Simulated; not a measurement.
# How long does r²SCAN take for LiTaWO6?

The system is a crystal of composition LiTaWO6. A run at the r²SCAN level (18 atoms, 5×5×5 k mesh) took 2.0 min, on 1 thread of an Arm Neoverse V2.

Cell: 18 atoms, space group Imma, edges of 7.375 Å, angles of 120.3°, 119.6° and 90.1°, 15.77 Å³ per atom. Single points with forces, stress, populations and field gradients, computed with an electronic-structure code. Settings: a 5×5×5 k mesh; no spin polarisation. Hardware for each run: 1 thread of an Arm Neoverse V2.
- PBE (plane waves to 420 eV with PAW): 60 s; gap 2.82 eV, pressure −2.8 GPa, largest force 0.494 eV/Å
- r²SCAN (plane waves to 500 eV with PAW): 2.0 min; gap 3.10 eV, pressure −6.7 GPa, largest force 0.733 eV/Å

No cost ratio is given, since the runs differ in settings.

The r²SCAN run was launched with `dft run input.yaml --threads 1 --pin off --max-ram 2560MiB --backend cpu --events-out ev --progress --plain --runs-dir out`.

Times are wall-clock times, each measured once on a host shared with other jobs, which makes it rough. The program was a development build of December 2026, and later builds may differ in speed. Gaps are read on the k mesh, which can miss the band edges. The results hold for the settings shown, and need not be converged.
